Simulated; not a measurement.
# The cost of calculations on CH4BNOS

CH4BNOS has 9 atoms, and is taken here as neutral and with spin multiplicity 1. A run at the CCSD(T)/def2-TZVPP level (222 basis functions) took 2.9 min, on 2 threads of an Arm Neoverse V1. Every run below took under five minutes.

Neighbour distances include: C–S 1.80 Å, C–O 1.44 Å, C–N 1.44 Å, B–O 1.40 Å. Single points, run with an electronic-structure code. Each run used 2 threads of an Arm Neoverse V1.

| Method | Basis | Energy (hartree) | Correlation energy (hartree) | HOMO–LUMO gap (eV) | Dipole (D) | Wall time | Notes |
| --- | --- | --- | --- | --- | --- | --- | --- |
| LDA | def2-TZVPP (222 functions) | −590.67245 | – | 5.23 | – | 2.0 s |  |
| BLYP-D4 | def2-TZVPP (222 functions) | −593.61406 | – | 5.18 | – | 3.6 s |  |
| B97M-V | def2-TZVPP (222 functions) | −593.53715 | – | 5.84 | – | 17 s |  |
| r²SCAN-D4 | def2-TZVPP (222 functions) | −593.52702 | – | 5.88 | 2.21 | 8.5 s | also forces |
| HSE06-D4 | def2-TZVPP (222 functions) | −593.28559 | – | 6.71 | – | 5.5 s |  |
| LC-ωPBE | def2-TZVPP (222 functions) | −593.42015 | – | 12.51 | – | 4.3 s |  |
| PBE0-D4 | def2-TZVPP (222 functions) | −593.30326 | – | 7.50 | – | 5.0 s |  |
| PBE-QIDH | def2-TZVPP (222 functions) | −593.18229 | – | – | – | 10 s | 9 frozen orbitals |
| MP2 | def2-QZVPP (418 functions) | −592.81366 | −0.94080 | – | – | 42 s | 9 frozen orbitals |
| RPA@PBE | def2-TZVPP (222 functions) | −593.19751 | −1.40411 | – | – | 9.0 s | 9 frozen orbitals |
| CCSD(T) | def2-TZVPP (222 functions) | −592.79930 | −0.94693 | – | – | 2.9 min | 9 frozen orbitals |

On like hardware and at like settings, PBE-QIDH/def2-TZVPP took about 5.1 times as long as LDA/def2-TZVPP, RPA@PBE/def2-TZVPP about 4.6 times and CCSD(T)/def2-TZVPP about 89 times. No ratio to LDA/def2-TZVPP is drawn for r²SCAN-D4/def2-TZVPP or MP2/def2-QZVPP, since the runs differ in settings.

The CCSD(T)/def2-TZVPP run was launched with `dft run in.yaml --threads 2 --pin off --events-out ev --progress --plain --max-ram 4352MiB`.

Each time is the wall time of a single run on a host shared with other jobs, which makes it rough. The program was a development build of December 2026, and later builds may differ in speed. Unless noted, its times include a search for a lower state from other starts. The results hold for the settings shown, and need not be converged.
